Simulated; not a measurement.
# What PBE and CCSD(T) cost for NbH3O4

NbH3O4 has 8 atoms, and is taken here as neutral and with spin multiplicity 1. A run at the CCSD(T)/def2-TZVP level (182 basis functions) needed 1.7 min, on 4 threads of an Arm Neoverse V2, building on an earlier run.

Neighbour distances: Nb–O 1.91 to 2.27 Å, O–O 1.45 to 1.50 Å, Nb–H 1.77 to 1.79 Å, O–H 0.98 Å. Single points, run with an electronic-structure code. Settings: def2-TZVP (182 functions); no search from other starts; core potential; started from an earlier run. Each run used 4 threads of an Arm Neoverse V2.

| Method | Energy (hartree) | Correlation energy (hartree) | HOMO–LUMO gap (eV) | Dipole (D) | Wall time | Notes |
| --- | --- | --- | --- | --- | --- | --- |
| BLYP-D4 | −359.68822 | – | 2.66 | – | 1.9 s |  |
| PBE-D4 | −359.45486 | – | 2.66 | 3.88 | 1.9 s | also forces |
| r²SCAN-D4 | −359.60799 | – | 2.97 | – | 3.2 s |  |
| HF | −357.52030 | – | 12.24 | – | 1.0 s |  |
| PBE0-D4 | −359.37103 | – | 4.88 | – | 2.0 s |  |
| CCSD(T) | −358.95666 | −1.43634 | – | – | 1.7 min | 4 frozen orbitals |

No ratio to PBE-D4 is drawn for r²SCAN-D4, PBE0-D4 or CCSD(T), since the runs differ in settings.

The CCSD(T) run was launched with `dft run in.yaml --threads 4 --pin off --events-out ev --progress --plain --max-ram 3916MiB`.

Times are wall-clock times, each measured once on a host shared with other jobs, which makes it rough. The program was a development build of December 2026, and later builds may differ in speed. The results hold for the settings shown, and need not be converged.
